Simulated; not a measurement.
# CPSi at 13 levels of theory: results, times and hardware

CPSi has 3 atoms, and is taken here as neutral and with spin multiplicity 2. A run at the CCSD(T)/def2-QZVPP level (197 basis functions) needed 70 s, on 4 threads of an Arm Neoverse V1. Every run below took under five minutes.

Neighbour distances: C–P 1.58 Å, Si–C 1.75 Å. Single points, run with an electronic-structure code. Settings: unrestricted.

| Method | Basis | Energy (hartree) | Correlation energy (hartree) | Wall time | Hardware | Notes |
| --- | --- | --- | --- | --- | --- | --- |
| PBE | cc-pVDZ (50 functions) | −668.48948 | – | 7.5 s | 1 thread, AMD EPYC |  |
| revPBE | cc-pVDZ (50 functions) | −668.71214 | – | 8.5 s | 1 thread, AMD EPYC |  |
| r²SCAN | cc-pVDZ (50 functions) | −668.76190 | – | 13 s | 1 thread, AMD EPYC |  |
| HF | cc-pVDZ (50 functions) | −667.44963 | – | 10 s | 1 thread, AMD EPYC |  |
| B3LYP | cc-pVDZ (50 functions) | −668.87624 | – | 5.0 s | 1 thread, AMD EPYC |  |
| PBE0 | cc-pVDZ (50 functions) | −668.53849 | – | 8.6 s | 1 thread, AMD EPYC |  |
| ωB97M-V | cc-pVDZ (50 functions) | −668.79382 | – | 13 s | 1 thread, AMD EPYC |  |
| B2PLYP | cc-pVDZ (50 functions) | −668.54873 | – | 8.5 s | 1 thread, AMD EPYC | 11 frozen orbitals |
| RPA@PBE | cc-pVDZ (50 functions) | −667.91574 | −0.50333 | 14 s | 1 thread, AMD EPYC | 11 frozen orbitals |
| CCSD(T) | cc-pVDZ (50 functions) | −667.78094 | −0.33132 | 54 s | 1 thread, AMD EPYC | 11 frozen orbitals |
| CCSD(T) | def2-TZVPP (115 functions) | −667.87567 | −0.39988 | 37 s | 1 × NVIDIA H100 + 2 threads, AMD EPYC 7R13 (Zen 3) | 11 frozen orbitals |
| CCSD(T) | def2-QZVPP (197 functions) | −667.91654 | −0.42170 | 70 s | 4 threads, Arm Neoverse V1 | 11 frozen orbitals |
| CCSDT(Q) | cc-pVDZ (50 functions) | −667.78575 | −0.33612 | 2.3 min | 1 thread, AMD EPYC | 11 frozen orbitals |

No ratio to PBE/cc-pVDZ is drawn for the higher levels, because of different hardware or settings or searches for a lower state. ⟨S²⟩ of the unrestricted determinant reaches 1.33, against 0.75 for a pure spin state. CCSDT(Q)/cc-pVDZ lies 4.81 millihartree below CCSD(T)/cc-pVDZ. The T1 diagnostic reaches 0.080, so coupled cluster is less dependable here than usual. A busy host probably lengthened several of these runs.

Another geometry was used too. Neighbour distances: C–P 1.60 Å, Si–C 1.75 Å. The geometry need not be a minimum. Single points, computed with an electronic-structure code. Settings: cc-pVDZ (50 functions). Each run used 1 thread of an AMD EPYC.

| Method | Energy (hartree) | Correlation energy (hartree) | Wall time | Notes |
| --- | --- | --- | --- | --- |
| PBE | −668.49006 | – | 12 s | unrestricted |
| MP2 | −667.70853 | −0.25851 | 3.0 s | 11 frozen orbitals; unrestricted; no search from other starts |
| SC-NEVPT2(9,7) | −667.73159 | – | 22 s | frozen core; restricted open-shell |

No ratio to PBE is drawn for MP2 or SC-NEVPT2(9,7), since the runs differ in settings. ⟨S²⟩ of the unrestricted determinant reaches 1.37, against 0.75 for a pure spin state.

The CCSD(T)/def2-QZVPP run was launched with `dft run in.yaml --threads 4 --pin off --events-out ev --progress --plain --max-ram 9574MiB`.

Times are wall-clock times, each measured once on a host shared with other jobs, which makes it rough. Other jobs may have used the GPU too. The program was a development build of December 2026, and later builds may differ in speed. Unless noted, its times include a search for a lower state from other starts. The results hold for the settings shown, and need not be converged.
